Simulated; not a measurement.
# How long does CCSD(T) take for C4H8GeOS?

C4H8GeOS (SMILES C=C1C[O][GeH]([SH])[CH2]1) has 15 atoms, and is taken here as neutral and with spin multiplicity 1. A run at the CCSD(T)/def2-SVP level (160 basis functions) took 60 s, on 4 threads of an Arm Neoverse V1. Every run below took under five minutes.

Neighbour distances include: Ge–S 2.22 Å, Ge–O 1.80 Å, Ge–C 1.96 Å, C–O 1.41 Å. Single points, computed with an electronic-structure code. Each run used 4 threads of an Arm Neoverse V1.

| Method | Basis | Energy (hartree) | Correlation energy (hartree) | HOMO–LUMO gap (eV) | Dipole (D) | Wall time | Notes |
| --- | --- | --- | --- | --- | --- | --- | --- |
| PBE0 | def2-SVPD (232 functions) | −2706.47717 | – | 6.78 | 2.40 | 9.3 s | also forces |
| MP2 | def2-TZVPP (357 functions) | −2705.33928 | −1.32293 | – | – | 14 s | 19 frozen orbitals |
| CCSD(T) | def2-SVP (160 functions) | −2704.52299 | −1.17583 | – | – | 60 s | 19 frozen orbitals |

No ratio to PBE0/def2-SVPD is drawn for MP2/def2-TZVPP or CCSD(T)/def2-SVP, since the runs differ in settings.

Another geometry was used too. Neighbour distances include: Ge–S 2.21 Å, Ge–O 1.79 Å, Ge–C 2.01 Å, C–O 1.41 Å. Single point, run with an electronic-structure code. Settings: def2-SVP (160 functions); no search from other starts. r²SCAN-D4 took 2.8 s on 4 threads of an Arm Neoverse V1. Result: energy −2706.95486 hartree.

The CCSD(T)/def2-SVP run was launched with `dft run input.yaml --threads 4 --pin off --max-ram 7830MiB --events-out events.jsonl --progress --plain --runs-dir runs`.

Each time is the wall time of a single run on a shared host, where other jobs can slow it. The times of the program are those of a development build of December 2026. Unless noted, its times include a search for a lower state from other starts. The results hold for the settings shown, and need not be converged.
